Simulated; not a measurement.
What PBE and CCSD(T) cost for CH4O

CH4O has 6 atoms, and is taken here as neutral and with spin multiplicity 1. A run at the CCSD(T)/def2-TZVPP level (118 basis functions) needed 19 s, on 4 threads of an Arm Neoverse N1. Every run below took under a minute.

Neighbour distances: C–O 1.55 Å, O–H 0.85 Å, C–H 0.96 to 1.01 Å. No bond of normal length joins CH3O and H, which come within 1.43 Å. The geometry need not be a minimum. Single points with forces, computed with an electronic-structure code. Settings: def2-TZVPP (118 functions). Each one ran with 4 threads of an Arm Neoverse N1.

Method     Energy (hartree)  Correlation energy (hartree)  HOMO–LUMO gap (eV)  Dipole (D)  Wall time  Notes
PBE-D4     −115.54056        –                             –                   1.89        0.91 s
r²SCAN-D4  −115.61241        –                             –                   1.95        1.8 s
HSE06-D4   −115.53909        –                             –                   1.95        1.1 s
PBE0-D4    −115.54527        –                             8.26                1.95        0.91 s
ωB97M-V    −115.62300        –                             –                   1.99        2.8 s
CCSD(T)    −115.46174        −0.46645                      –                   –           19 s       2 frozen orbitals

On like hardware and at like settings, ωB97M-V took about 1.6 times as long as r²SCAN-D4, and CCSD(T) about 11 times. No ratio to r²SCAN-D4 is drawn for PBE0-D4, because of a very short run.

The CCSD(T) run was launched with:
    dft run in.yaml --threads 4 --pin off --events-out ev --progress --plain --max-ram 5222MiB

Each time is the wall time of a single run on a shared host, where other jobs can slow it. The program was a development build of December 2026, and later builds may differ in speed. Unless noted, its times include a search for a lower state from other starts. The results hold for the settings shown, and need not be converged.
